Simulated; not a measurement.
SiPH5O2 at 11 levels of theory: results, times and hardware

SiPH5O2 (SMILES O[SiH2]PO) has 9 atoms, and is taken here as neutral and with spin multiplicity 1. A run at the CCSD(T)/def2-TZVPP level (216 basis functions) finished in 1.9 min, on 2 threads of an Arm Neoverse V1. Every run below took under five minutes.

Neighbour distances include: Si–P 2.26 Å, P–O 1.68 Å, Si–O 1.65 Å, P–H 1.43 Å. Single points, computed with an electronic-structure code. Hardware for each run: 2 threads of an Arm Neoverse V1.

Method      Basis                       Energy (hartree)  Correlation energy (hartree)  HOMO–LUMO gap (eV)  Dipole (D)  Wall time  Notes
LDA         def2-TZVPP (216 functions)  −780.92117        –                             3.94                –           1.7 s
revPBE-D4   def2-TZVPP (216 functions)  −784.28694        –                             4.10                –           2.7 s
B97M-V      def2-TZVPP (216 functions)  −784.23598        –                             4.61                –           13 s
r²SCAN-D4   def2-TZVPP (216 functions)  −784.31963        –                             4.58                1.86        6.5 s      also forces
HSE06-D4    def2-TZVPP (216 functions)  −784.01582        –                             5.37                –           4.3 s
PBE0-D4     def2-TZVPP (216 functions)  −784.03662        –                             6.14                –           4.0 s
r²SCANh-D4  def2-TZVPP (216 functions)  −784.30660        –                             5.34                –           7.0 s
PBE-QIDH    def2-TZVPP (216 functions)  −783.84093        –                             –                   –           8.0 s      12 frozen orbitals
MP2         def2-QZVPP (404 functions)  −783.30609        −0.82084                      –                   –           25 s       12 frozen orbitals
RPA@PBE     def2-TZVPP (216 functions)  −783.64767        −1.24814                      –                   –           6.5 s      12 frozen orbitals
CCSD(T)     def2-TZVPP (216 functions)  −783.28400        −0.82566                      –                   –           1.9 min    12 frozen orbitals

At the same numerical settings on the same kind of machine, PBE-QIDH/def2-TZVPP took about 4.7 times as long as LDA/def2-TZVPP, RPA@PBE/def2-TZVPP about 3.8 times and CCSD(T)/def2-TZVPP about 67 times. No ratio to LDA/def2-TZVPP is drawn for r²SCAN-D4/def2-TZVPP or MP2/def2-QZVPP, since the runs differ in settings.

The CCSD(T)/def2-TZVPP run was launched with:
    dft run in.yaml --threads 2 --pin off --events-out ev --progress --plain --max-ram 4352MiB

Each time is the wall time of a single run on a host shared with other jobs, which makes it rough. The program was a development build of December 2026, and later builds may differ in speed. Unless noted, its times include a search for a lower state from other starts. Results belong to these settings; their convergence is not shown here.
